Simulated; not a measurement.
Re7: results and run times by method

Re7 has 7 atoms, and is taken here with a charge of +1 and with spin multiplicity 1. A run at the RPA@PBE/def2-TZVP level (280 basis functions) needed 46 s, on 4 threads of an Intel Xeon Platinum 8559C (Emerald Rapids), building on an earlier run. Every run below took under five minutes.

Neighbour distances: Re–Re 2.19 to 3.45 Å. Single points, computed with an electronic-structure code. Settings: def2-TZVP (280 functions); no search from other starts; core potential; started from an earlier run. Hardware for each run: 4 threads of an Intel Xeon Platinum 8559C (Emerald Rapids).

Method      Energy (hartree)  Correlation energy (hartree)  HOMO–LUMO gap (eV)  Wall time  Notes
PBE-D4      −548.24605        –                             0.40                6.5 s      also forces
r²SCAN-D4   −548.08098        –                             0.55                11 s
LC-ωPBE     −547.53005        –                             5.33                22 s
PBE0-D4     −547.67704        –                             1.75                15 s
r²SCANh-D4  −547.84980        –                             1.08                15 s
PBE-QIDH    −546.94668        –                             –                   27 s       no frozen orbitals
MP2         −545.82579        −4.04602                      –                   2.0 min    no frozen orbitals
RPA@PBE     −545.95039        −4.36349                      –                   46 s       no frozen orbitals

No ratio to PBE-D4 is drawn for the higher levels, since the runs differ in settings.

The RPA@PBE run was launched with:
    dft run in.yaml --threads 4 --pin off --events-out ev --progress --plain --max-ram 4787MiB

Each time is the wall time of a single run on a shared host, where other jobs can slow it. The program was a development build of December 2026, and later builds may differ in speed. Results belong to these settings; their convergence is not shown here.
